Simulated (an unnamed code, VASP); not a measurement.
# How long does r²SCAN take for SbAsH6?

The system is a crystal of composition SbAsH6. A relaxation of cell and atoms at the r²SCAN+rVV10 level (8 atoms, 8×8×4 k mesh) took 11 min in VASP, with 1 MPI rank on an Intel Xeon (Emerald Rapids).

Starting cell: 8 atoms, space group P4/mmm, edges of 3.193, 3.193 and 6.084 Å, angles of 90°, 7.75 Å³ per atom. Relaxation of cell and atoms, computed with VASP 6.6.1. Settings: plane waves to 550 eV with PAW (As, H, Sb); an 8×8×4 k mesh; no spin polarisation. r²SCAN+rVV10 took 11 min with 1 MPI rank on an Intel Xeon (Emerald Rapids). Result: relaxed volume 7.82 Å³/atom, no gap.

The time of r²SCAN+rVV10 includes a first relaxation with PBE, which took 68 s.

Starting cell: 8 atoms, space group P4/mmm, edges of 3.654, 3.654 and 8.136 Å, angles of 90°, 13.58 Å³ per atom. Relaxation of cell and atoms, run with the unnamed code. Settings: plane waves to 420 eV with PAW; a 6×6×4 k mesh; no spin polarisation. PBEsol result: relaxed volume 7.75 Å³/atom, no gap.

Each step of the r²SCAN+rVV10 run was launched with `mpirun -np 1 vasp_std > vasp.out`.

Each time is the wall time of a single run on a host shared with other jobs, which makes it rough. Results belong to these settings; their convergence is not shown here.
